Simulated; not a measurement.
# The cost of calculations on C10H18HfO3

C10H18HfO3 has 32 atoms, and is taken here as neutral and with spin multiplicity 1. A run at the RPA@PBE/def2-SVP level (304 basis functions) needed 27 s, on 4 threads of an Intel Xeon at 2.8 GHz, building on an earlier run. Every run below took under a minute.

Neighbour distances include: Hf–O 1.96 Å, Hf–C 2.54 Å, C–O 1.39 Å, C–C 1.43 to 1.54 Å. Single points, computed with an electronic-structure code. Settings: no search from other starts; core potential; started from an earlier run. Each one ran with 4 threads of an Intel Xeon at 2.8 GHz.

| Method | Basis | Energy (hartree) | Correlation energy (hartree) | HOMO–LUMO gap (eV) | Wall time | Notes |
| --- | --- | --- | --- | --- | --- | --- |
| PBE-D4 | def2-SVP (304 functions) | −664.61168 | – | 5.01 | 6.5 s |  |
| r²SCAN-D4 | def2-TZVP (551 functions) | −665.71333 | – | 5.38 | 22 s |  |
| PBE0-D4 | def2-SVP (304 functions) | −664.63353 | – | 7.07 | 15 s |  |
| MP2 | def2-SVP (304 functions) | −663.13832 | −2.19064 | – | 15 s | 13 frozen orbitals |
| RPA@PBE | def2-SVP (304 functions) | −664.25343 | −3.44146 | – | 27 s | 13 frozen orbitals |

No ratio to PBE-D4/def2-SVP is drawn for the higher levels, because of different settings or a start from an earlier run.

The RPA@PBE/def2-SVP run was launched with `dft run in.yaml --threads 4 --pin off --events-out ev --progress --plain --max-ram 6963MiB`.

Each time is the wall time of a single run on a shared host, where other jobs can slow it. The times of the program are those of a development build of December 2026. The results hold for the settings shown, and need not be converged.
